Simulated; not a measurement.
# Timings for CHOSn: r²SCAN, CCSD(T) and more

CHOSn (SMILES O=[C]=[SnH]) has 4 atoms, and is taken here as neutral and with spin multiplicity 2. A run at the CCSD(T)/def2-TZVP level (118 basis functions) finished in 37 s, on 1 thread of an Intel Xeon 6975P-C (Granite Rapids). Every run below took under a minute.

Neighbour distances: Sn–C 2.28 Å, C–O 1.14 Å, Sn–H 1.79 Å. Single points, computed with an electronic-structure code. Settings: unrestricted; core potential. Each one ran with 1 thread of an Intel Xeon 6975P-C (Granite Rapids).

| Method | Basis | Energy (hartree) | Correlation energy (hartree) | Dipole (D) | Wall time | Notes |
| --- | --- | --- | --- | --- | --- | --- |
| PBE0 | def2-TZVPD (142 functions) | −328.11642 | – | 0.62 | 4.2 s | also forces |
| CCSD(T) | def2-TZVP (118 functions) | −327.37948 | −0.69243 | – | 37 s | 6 frozen orbitals |

No cost ratio is given, since the runs differ in settings.

Another geometry was used too. Neighbour distances: Sn–C 2.13 Å, C–O 1.15 Å, Sn–H 1.79 Å. Single point, run with an electronic-structure code. Settings: def2-SVP (59 functions); unrestricted; no search from other starts; core potential. r²SCAN-D4 took 1.2 s on 1 thread of an Intel Xeon 6975P-C (Granite Rapids). Result: energy −328.11761 hartree.

The CCSD(T)/def2-TZVP run was launched with `dft run input.yaml --threads 1 --pin off --max-ram 2610MiB --events-out events.jsonl --progress --plain --runs-dir runs`.

Times are wall-clock times, each measured once on a host shared with other jobs, which makes it rough. The times of the program are those of a development build of December 2026. Unless noted, its times include a search for a lower state from other starts. Results belong to these settings; their convergence is not shown here.
